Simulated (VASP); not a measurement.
# Hf3WS2 at 2 levels of theory: results, times and hardware

The system is an interface cell of composition Hf3WS2. A run at the r²SCAN level (6 atoms, 8×8×1 k mesh) needed 15 min in VASP, with 1 MPI rank on an AMD EPYC (Zen 5).

Cell: 6 atoms, edges of 3.131, 3.131 and 25.015 Å, angles of 90°, 90° and 120°. Single point with forces and stress, computed with VASP 6.6.1. Settings: plane waves to 520 eV with PAW (Hf_pv, S, W_sv); an 8×8×1 k mesh; no spin polarisation. PBEsol-D4 took 6.9 min with 1 MPI rank on an Intel Xeon Platinum 8259CL (Cascade Lake). Result: no gap, largest force 0.023 eV/Å.

Another structure of this composition: 6 atoms, edges of 3.181, 3.181 and 25.085 Å, angles of 90°, 90° and 120°. Single point with forces and stress, computed with VASP 6.6.1. Settings: plane waves to 440 eV with PAW (Hf_pv, S, W_sv); an 8×8×1 k mesh; no spin polarisation. r²SCAN took 15 min with 1 MPI rank on an AMD EPYC (Zen 5). Result: no gap, largest force 0.047 eV/Å.

The time of r²SCAN includes a first step with PBE, which took 6.4 min.

Each step of the r²SCAN run was launched with `mpirun -np 1 vasp_std > vasp.out`.

Each time is the wall time of a single run on a host shared with other jobs, which makes it rough. Results belong to these settings; their convergence is not shown here.
